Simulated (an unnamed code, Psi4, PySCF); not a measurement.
# C2H3Cl at 28 levels of theory: results, times and hardware

C2H3Cl has 6 atoms, and is taken here as neutral and with spin multiplicity 1. A run at the CCSDT(Q)/cc-pV(T+d)Z level (141 basis functions) needed 37 s in the unnamed code, on one NVIDIA H100 GPU and 5 threads of an AMD EPYC 7R13 (Zen 3).

Neighbour distances: C–Cl 1.73 Å, C–C 1.33 Å, C–H 1.08 Å. Single points, computed with the unnamed code.

| Method | Basis | Energy (hartree) | Correlation energy (hartree) | HOMO–LUMO gap (eV) | Dipole (D) | Wall time | Hardware | Notes |
| --- | --- | --- | --- | --- | --- | --- | --- | --- |
| PBE | cc-pV(T+d)Z (141 functions) | −537.94300 | – | 5.07 | – | 1.6 s | 1 × NVIDIA H100 + 5 threads, AMD EPYC 7R13 (Zen 3) |  |
| revPBE | cc-pV(T+d)Z (141 functions) | −538.13333 | – | – | – | 1.3 s | 1 × NVIDIA H100 + 5 threads, AMD EPYC 7R13 (Zen 3) |  |
| B97M-V | cc-pV(T+d)Z (141 functions) | −538.11941 | – | – | – | 2.1 s | 1 × NVIDIA H100 + 5 threads, AMD EPYC 7R13 (Zen 3) |  |
| r²SCAN | cc-pV(T+d)Z (141 functions) | −538.15690 | – | – | 1.41 | 1.5 s | 1 × NVIDIA H100 + 5 threads, AMD EPYC 7R13 (Zen 3) | also forces |
| HF | cc-pV(T+d)Z (141 functions) | −537.00194 | – | – | – | 8.0 s | 1 thread, AMD EPYC 7R13 (Zen 3) | unrestricted |
| B3LYP | cc-pV(T+d)Z (141 functions) | −538.25787 | – | – | – | 2.1 s | 1 × NVIDIA H100 + 5 threads, AMD EPYC 7R13 (Zen 3) |  |
| HSE06 | cc-pV(T+d)Z (141 functions) | −537.97571 | – | – | – | 1.5 s | 1 × NVIDIA H100 + 5 threads, AMD EPYC 7R13 (Zen 3) |  |
| ωB97X-V | cc-pV(T+d)Z (141 functions) | −538.14339 | – | – | – | 1.9 s | 1 × NVIDIA H100 + 5 threads, AMD EPYC 7R13 (Zen 3) |  |
| PBE-QIDH | cc-pV(T+d)Z (141 functions) | −537.89137 | – | – | – | 1.5 s | 1 × NVIDIA H100 + 5 threads, AMD EPYC 7R13 (Zen 3) | 7 frozen orbitals |
| RPA@PBE | cc-pV(T+d)Z (141 functions) | −537.82902 | −0.85603 | – | – | 2.2 s | 1 × NVIDIA H100 + 5 threads, AMD EPYC 7R13 (Zen 3) | 7 frozen orbitals |
| SC-NEVPT2(8,8) | cc-pV(T+d)Z (141 functions) | −537.50539 | – | – | – | 5.0 s | 1 × NVIDIA H100 + 5 threads, AMD EPYC 7R13 (Zen 3) | frozen core |
| CCSD(T) | cc-pV(T+d)Z (141 functions) | −537.57661 | −0.57466 | – | – | 2.5 s | 1 × NVIDIA H100 + 5 threads, AMD EPYC 7R13 (Zen 3) | 7 frozen orbitals; also forces |
| CCSD(T) | cc-pV(Q+d)Z (264 functions) | −537.62275 | −0.61211 | – | – | 2.1 s | 1 × NVIDIA H100 + 5 threads, AMD EPYC 7R13 (Zen 3) | 7 frozen orbitals |
| BCCD(T) | cc-pV(T+d)Z (141 functions) | −537.57673 | −0.57478 | – | – | 2.9 s | 1 × NVIDIA H100 + 5 threads, AMD EPYC 7R13 (Zen 3) | 7 frozen orbitals |
| CCSDT(Q) | cc-pV(T+d)Z (141 functions) | −537.57862 | −0.57667 | – | – | 37 s | 1 × NVIDIA H100 + 5 threads, AMD EPYC 7R13 (Zen 3) | 7 frozen orbitals |
| CCSDTQ | 6-31G (37 functions) | −537.13646 | −0.25741 | – | – | 9.0 s | 1 × NVIDIA H100 + 5 threads, AMD EPYC 7R13 (Zen 3) | 7 frozen orbitals |
| full CI | STO-3G (22 functions) | −531.24370 | – | – | – | 2.4 s | 1 × NVIDIA H100 + 5 threads, AMD EPYC 7R13 (Zen 3) | 7 frozen orbitals |

No ratio to PBE/cc-pV(T+d)Z is drawn for the higher levels, because of different settings or a GPU on a shared host. CCSDT(Q)/cc-pV(T+d)Z lies 2.01 millihartree below CCSD(T)/cc-pV(T+d)Z.

Another geometry was used too. Neighbour distances: C–Cl 1.72 Å, C–C 1.32 Å, C–H 1.08 Å. Single points, run with Psi4 1.11. Settings: def2-SVPD (91 functions). Each one ran with 1 thread of an Intel Xeon at 2.5 GHz (Skylake/Cascade Lake).

| Method | Energy (hartree) | Correlation energy (hartree) | HOMO–LUMO gap (eV) | Dipole (D) | Notes |
| --- | --- | --- | --- | --- | --- |
| SVWN5 | −535.77647 | – | 5.08 | 1.37 | also forces |
| TPSS | −538.03397 | – | 5.38 | 1.46 | also forces |
| HF | −536.75841 | – | 13.04 | 1.68 | also forces |
| PBE0 | −537.74692 | – | 7.33 | 1.47 | also forces |
| B2PLYP | −537.76374 | – | – | – | 7 frozen orbitals; density fitting for correlation |
| MP2 | −537.18382 | −0.42542 | – | – | 7 frozen orbitals |
| MP3 | −537.21386 | −0.45545 | – | – | 7 frozen orbitals |
| CCSD(T) | −537.23399 | −0.47558 | – | – | 7 frozen orbitals |

MP2 gives 89 % of the correlation energy of CCSD(T).

Another geometry was used too. Neighbour distances: C–Cl 1.73 Å, C–C 1.33 Å, C–H 1.09 Å. Single points, run with PySCF 2.14.0 (with in-house routines). Settings: def2-TZVP (117 functions); density fitting. Each run used 1 thread of an Intel Xeon Platinum 8581C (Emerald Rapids).

| Method | Energy (hartree) | HOMO–LUMO gap (eV) | Dipole (D) |
| --- | --- | --- | --- |
| PBE-D3(BJ) | −537.94086 | 5.06 | 1.27 |
| M06-L | −538.21102 | 5.50 | 1.35 |
| HF | −536.99387 | 13.60 | 1.60 |
| PBE0-D3(BJ) | −537.98453 | 7.24 | 1.38 |

No ratio to PBE-D3(BJ) is drawn for M06-L or PBE0-D3(BJ), because of different settings or a very short run.

Neighbour distances at the start: C–Cl 1.74 Å, C–C 1.34 Å, C–H 1.10 Å. Geometry optimisations, run with the unnamed code.

| Method | Basis | Energy (hartree) | Dipole (D) | Wall time | Hardware |
| --- | --- | --- | --- | --- | --- |
| PBE-D4 | def2-SVP (61 functions) | −537.69132 | 1.17 | 8.5 s | 2 threads, Intel Xeon at 2.5 GHz (Skylake/Cascade Lake) |
| r²SCAN-D4 | def2-TZVPP (146 functions) | −538.15247 | 1.39 | 21 s | 4 threads, Intel Xeon at 2.5 GHz (Skylake/Cascade Lake) |
| PBE0-D4 | def2-TZVPP (146 functions) | −537.98561 | 1.38 | 15 s | 4 threads, Intel Xeon at 2.5 GHz (Skylake/Cascade Lake) |

No ratio to PBE-D4/def2-SVP is drawn for r²SCAN-D4/def2-TZVPP or PBE0-D4/def2-TZVPP, since the runs differ in hardware and settings.

The CCSDT(Q)/cc-pV(T+d)Z run was launched with `dft run in.yaml --threads 5 --pin off --events-out ev --progress --plain --max-ram 130560MiB --backend cuda --devices 0, --max-vram 75GiB`.

Times are wall-clock times, each measured once on a host shared with other jobs, which makes it rough. The unnamed code was a development build of December 2026, and later builds may differ in speed. Unless noted, its times include a search for a lower state from other starts. Results belong to these settings; their convergence is not shown here.
